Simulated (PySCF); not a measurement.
# What CAM-B3LYP and PBE0 cost for C7H10

C7H10 has 17 atoms, and is taken here as neutral and with spin multiplicity 1. An NMR calculation at the PBE0/pcSseg-1 level (169 basis functions) took 35 s in PySCF, on 1 thread of an Arm Neoverse N1. Every run below took under five minutes.

Neighbour distances: C–C 1.32 to 1.54 Å, C–H 1.02 to 1.29 Å. No bond of normal length joins C7H8, H and H, which come within 1.36 Å. TDDFT calculation with polarisability, computed with PySCF 2.14.0 (with in-house routines). Settings: def2-SVPD (220 functions); density fitting. CAM-B3LYP (5 singlets and 2 triplets) took 62 s on 1 thread of an Arm Neoverse N1. Result: lowest singlet excitation 4.71 eV, HOMO–LUMO gap 7.60 eV.

The geometry is the same as above. NMR calculation with field gradients, computed with PySCF 2.14.0 (with in-house routines). Settings: pcSseg-1 (169 functions); density fitting. PBE0 took 35 s on 1 thread of an Arm Neoverse N1. Result: mean C shielding 81.6 ppm, mean H shielding 25.92 ppm, HOMO–LUMO gap 5.34 eV.

Times are wall-clock times, each measured once on a shared host, where other jobs can slow it. The results hold for the settings shown, and need not be converged.
